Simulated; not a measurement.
# What r²SCAN and CCSD(T) cost for C2H6B2FLi

C2H6B2FLi has 12 atoms, and is taken here as neutral and with spin multiplicity 1. A run at the CCSD(T)/def2-SVP level (109 basis functions) took 11 s, on 2 threads of an Intel Xeon at 2.7 GHz. Every run below took under a minute.

Neighbour distances include: B–F 1.44 Å, Li–F 1.79 Å, B–C 1.49 to 1.57 Å, Li–C 2.12 Å. Single points, run with an electronic-structure code. Each run used 2 threads of an Intel Xeon at 2.7 GHz.

| Method | Basis | Energy (hartree) | Correlation energy (hartree) | HOMO–LUMO gap (eV) | Dipole (D) | Wall time | Notes |
| --- | --- | --- | --- | --- | --- | --- | --- |
| PBE0 | def2-TZVPD (259 functions) | −236.79120 | – | 5.68 | 3.46 | 9.0 s | also forces |
| MP2 | def2-TZVPP (258 functions) | −236.52120 | −0.84603 | – | – | 6.9 s | 5 frozen orbitals |
| CCSD(T) | def2-SVP (109 functions) | −236.12822 | −0.72021 | – | – | 11 s | 5 frozen orbitals |

No ratio to PBE0/def2-TZVPD is drawn for MP2/def2-TZVPP or CCSD(T)/def2-SVP, since the runs differ in settings.

Another geometry was used too. Neighbour distances include: B–F 1.46 Å, Li–F 1.70 Å, B–C 1.48 to 1.58 Å, Li–C 2.39 Å. Single point, computed with an electronic-structure code. Settings: def2-SVP (109 functions); no search from other starts. r²SCAN-D4 took 1.6 s on 2 threads of an Intel Xeon at 2.7 GHz. Result: energy −236.67405 hartree.

The CCSD(T)/def2-SVP run was launched with `dft run input.yaml --threads 2 --pin off --max-ram 4350MiB --events-out events.jsonl --progress --plain --runs-dir runs`.

Times are wall-clock times, each measured once on a shared host, where other jobs can slow it. The times of the program are those of a development build of December 2026. Unless noted, its times include a search for a lower state from other starts. The results hold for the settings shown, and need not be converged.
